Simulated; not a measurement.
# What PBE and CCSDT(Q) cost for MoGe

MoGe has 2 atoms, and is taken here as neutral and with spin multiplicity 5, which need not be its ground state. A run at the CCSDT(Q)/def2-TZVPP level (104 basis functions) needed 25 s, on one NVIDIA H100 GPU and 2 threads of an AMD EPYC 7R13 (Zen 3).

Neighbour distances: Mo–Ge 2.32 Å. Single points, computed with an electronic-structure code. Settings: core potential.

| Method | Basis | Energy (hartree) | Correlation energy (hartree) | Dipole (D) | Wall time | Hardware | Notes |
| --- | --- | --- | --- | --- | --- | --- | --- |
| PBE | def2-TZVPP (104 functions) | −2144.81180 | – | – | 5.5 s | 1 × NVIDIA H100 + 2 threads, AMD EPYC 7R13 (Zen 3) | unrestricted |
| r²SCAN | def2-TZVPP (104 functions) | −2145.12592 | – | 2.55 | 11 s | 1 × NVIDIA H100 + 2 threads, AMD EPYC 7R13 (Zen 3) | unrestricted; also forces |
| HF | def2-TZVPP (104 functions) | −2142.88194 | – | – | 29 s | 1 thread, AMD EPYC 7R13 (Zen 3) | unrestricted |
| B3LYP | def2-TZVPP (104 functions) | −2145.16160 | – | – | 3.8 s | 1 × NVIDIA H100 + 2 threads, AMD EPYC 7R13 (Zen 3) | unrestricted |
| PBE0 | def2-TZVPP (104 functions) | −2144.82328 | – | 2.42 | 4.8 s | 1 × NVIDIA H100 + 2 threads, AMD EPYC 7R13 (Zen 3) | unrestricted; also forces |
| r²SCAN0 | def2-TZVPP (104 functions) | −2145.06185 | – | – | 8.0 s | 1 × NVIDIA H100 + 2 threads, AMD EPYC 7R13 (Zen 3) | unrestricted |
| B2PLYP | def2-TZVPP (104 functions) | −2144.49128 | – | – | 9.5 s | 1 × NVIDIA H100 + 2 threads, AMD EPYC 7R13 (Zen 3) | 18 frozen orbitals; unrestricted |
| RPA@PBE | def2-TZVPP (104 functions) | −2143.21452 | −0.42421 | – | 6.0 s | 1 × NVIDIA H100 + 2 threads, AMD EPYC 7R13 (Zen 3) | 18 frozen orbitals; unrestricted |
| CCSD | def2-SVPD (72 functions) | −2142.75791 | −0.17668 | – | 1.9 s | 1 thread, Intel Xeon 6975P-C (Granite Rapids) | 18 frozen orbitals; unrestricted; no search from other starts |
| CCSDT(Q) | def2-TZVPP (104 functions) | −2143.10003 | −0.29353 | – | 25 s | 1 × NVIDIA H100 + 2 threads, AMD EPYC 7R13 (Zen 3) | 18 frozen orbitals; restricted open-shell |

No ratio to PBE/def2-TZVPP is drawn for the higher levels, because of different hardware or settings or searches for a lower state. ⟨S²⟩ of the unrestricted determinant reaches 7.66, against 6.00 for a pure spin state. The T1 diagnostic reaches 0.100, so coupled cluster is less dependable here than usual.

The CCSDT(Q)/def2-TZVPP run was launched with `dft run in.yaml --threads 2 --pin off --events-out ev --progress --plain --max-ram 23808MiB --backend cuda --devices 0, --max-vram 18GiB`.

Each time is the wall time of a single run on a host shared with other jobs, which makes it rough. Other jobs may have used the GPU too. The program was a development build of December 2026, and later builds may differ in speed. Unless noted, its times include a search for a lower state from other starts. The results hold for the settings shown, and need not be converged.
